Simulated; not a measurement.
# What PBE and CCSDT(Q) cost for GeSiHO

GeSiHO has 4 atoms, and is taken here with a charge of +1 and with spin multiplicity 5, which need not be its ground state. A run at the CCSDT(Q)/cc-pVDZ level (64 basis functions) finished in 95 s, on 1 thread of an Arm Neoverse V1. Every run below took under five minutes.

Neighbour distances: Ge–Si 2.36 Å, Ge–O 1.66 Å, Ge–H 1.55 Å. Single points, run with an electronic-structure code. Hardware for each run: 1 thread of an Arm Neoverse V1.

| Method | Basis | Energy (hartree) | Correlation energy (hartree) | Wall time | Notes |
| --- | --- | --- | --- | --- | --- |
| PBE | cc-pVDZ (64 functions) | −2441.24805 | – | 5.5 s | unrestricted |
| r²SCAN | cc-pVDZ (64 functions) | −2441.71646 | – | 8.5 s | unrestricted |
| HF | cc-pVDZ (64 functions) | −2439.29863 | – | 7.5 s | unrestricted |
| B3LYP | cc-pVDZ (64 functions) | −2441.84135 | – | 5.5 s | unrestricted |
| PBE0 | cc-pVDZ (64 functions) | −2441.32341 | – | 6.0 s | unrestricted |
| ωB97M-V | cc-pVDZ (64 functions) | −2441.62131 | – | 26 s | unrestricted |
| PBE-QIDH | cc-pVDZ (64 functions) | −2440.80971 | – | 10 s | 20 frozen orbitals; unrestricted |
| MP2 | STO-3G (33 functions) | −2411.53456 | −0.06416 | 2.2 s | 20 frozen orbitals; unrestricted; also forces |
| RPA@PBE | cc-pVDZ (64 functions) | −2439.73430 | −0.49876 | 11 s | 20 frozen orbitals; unrestricted |
| MRCISD+Q(4,6) | STO-3G (33 functions) | −2411.56818 | – | 4.2 s | frozen core; restricted open-shell |
| CCSD(T) | cc-pVDZ (64 functions) | −2439.59915 | −0.30052 | 22 s | 20 frozen orbitals; unrestricted |
| CCSDT(Q) | cc-pVDZ (64 functions) | −2439.60234 | −0.30370 | 95 s | 20 frozen orbitals; unrestricted |

No ratio to PBE/cc-pVDZ is drawn for the higher levels, because of different settings or searches for a lower state. CCSDT(Q)/cc-pVDZ lies 3.19 millihartree below CCSD(T)/cc-pVDZ.

The CCSDT(Q)/cc-pVDZ run was launched with `dft run in.yaml --threads 1 --pin off --events-out ev --progress --plain --max-ram 2393MiB`.

Each time is the wall time of a single run on a host shared with other jobs, which makes it rough. The program was a development build of December 2026, and later builds may differ in speed. Unless noted, its times include a search for a lower state from other starts. The results hold for the settings shown, and need not be converged.
